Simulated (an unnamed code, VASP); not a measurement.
# How long does G₀W₀@PBE take for Li3N?

The system is a crystal of composition Li3N. A run at the G₀W₀@PBE level (4 atoms, 6×6×4 k mesh) took 1.9 min in the unnamed code, on 4 threads of an Intel Xeon Platinum 8488C (Sapphire Rapids).

Cell: 4 atoms, space group P6/mmm, edges of 3.609, 3.609 and 3.857 Å, angles of 90°, 90° and 120°, 10.88 Å³ per atom. Single points, computed with the unnamed code. Settings: no spin polarisation. Each run used 4 threads of an Intel Xeon Platinum 8488C (Sapphire Rapids).

| Method | Basis | k mesh | Gap (eV) | Pressure (GPa) | Wall time | Notes |
| --- | --- | --- | --- | --- | --- | --- |
| PBE | PAW, 420 eV | 12×12×6 | 1.09 | 0.9 | 0.90 s | also forces, stress and bands on a path |
| r²SCAN | PAW, 500 eV | 12×12×6 | 1.48 | 0.0 | 1.5 s | also forces, stress and bands on a path |
| HF | PAW, 420 eV | 6×6×4 | 8.31 | 0.1 | 18 s | also forces, stress, bands on a path and fields on a grid |
| HSE06 | PAW, 420 eV | 6×6×4 | 2.00 | −0.7 | 13 s | also forces, stress and bands on a path |
| PBE0 | PAW, 420 eV | 6×6×4 | 2.67 | −0.7 | 12 s | also forces, stress and bands on a path |
| G₀W₀@PBE | PAW, 420 eV | 6×6×4 | 1.84 | – | 1.9 min | 322 empty bands; screening to 220 eV; contour deformation |

No ratio to PBE is drawn for the higher levels, since the runs differ in settings. The 1.84 eV of G₀W₀@PBE is a quasiparticle gap; its starting point has 1.09 eV.

Starting cell: 4 atoms, space group P6/mmm, edges of 3.677, 3.677 and 3.880 Å, angles of 90°, 90° and 120°, 11.36 Å³ per atom. Relaxations of cell and atoms, run with VASP 6.6.1. Settings: no spin polarisation. Each run used 1 MPI rank on an Intel Xeon Platinum 8375C (Ice Lake).

| Method | Basis | k mesh | Relaxed volume (Å³/atom) | Gap (eV) |
| --- | --- | --- | --- | --- |
| LDA | PAW (Li_sv, N), 750 eV | 10×10×8 | 10.27 | 1.09 |
| r²SCAN | PAW (Li_sv, N), 600 eV | 9×9×8 | 10.92 | 1.53 |

Starting cell: 4 atoms, space group P6/mmm, edges of 3.609, 3.609 and 3.857 Å, angles of 90°, 90° and 120°, 10.88 Å³ per atom. Relaxation of cell and atoms, run with the unnamed code. Settings: plane waves to 420 eV with PAW; a 6×6×4 k mesh; no spin polarisation. HSE06 took 26 s on 4 threads of an Intel Xeon Platinum 8488C (Sapphire Rapids). Result: relaxed volume 10.74 Å³/atom, gap 2.04 eV.

The G₀W₀@PBE run was launched with `dft run input.yaml --threads 4 --pin off --max-ram 7372MiB --backend cpu --events-out ev --progress --plain --runs-dir out`.

Each time is the wall time of a single run on a host shared with other jobs, which makes it rough. The times of the unnamed code are those of a development build of December 2026. Gaps are read on the k mesh, which can miss the band edges. Results belong to these settings; their convergence is not shown here.
